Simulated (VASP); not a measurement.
# Ga3P3 at 3 levels of theory: results, times and hardware

The system is an interface cell of composition Ga3P3. A run at the HSE06 level (6 atoms, 4×4×2 k mesh) needed 35 min in VASP, with 1 MPI rank on an Intel Xeon.

Cell: 6 atoms, edges of 3.868, 3.868 and 9.391 Å, angles of 90°, 90° and 120°. Single points with forces and stress, run with VASP 6.6.1. Settings: no spin polarisation. Each run used 1 MPI rank on an Intel Xeon.

| Method | Basis | k mesh | Gap (eV) | Largest force (eV/Å) | Wall time |
| --- | --- | --- | --- | --- | --- |
| PBEsol | PAW (Ga_d, P), 400 eV | 6×6×3 | 1.46 | 0.001 | 45 s |
| r²SCAN | PAW (Ga_d, P), 440 eV | 4×4×2 | 1.84 | 0.014 | 1.7 min |
| HSE06 | PAW (Ga_d, P), 400 eV | 4×4×2 | 2.23 | 0.009 | 35 min |

No ratio to PBEsol is drawn for r²SCAN or HSE06, since the runs differ in settings. The times of r²SCAN and HSE06 include a first step with PBE, which took 22 s and 23 s.

Each step of the HSE06 run was launched with `mpirun -np 1 vasp_std > vasp.out`.

Times are wall-clock times, each measured once on a shared host, where other jobs can slow it. Gaps lie between the cell's highest filled and lowest empty level on the k mesh. The results hold for the settings shown, and need not be converged.
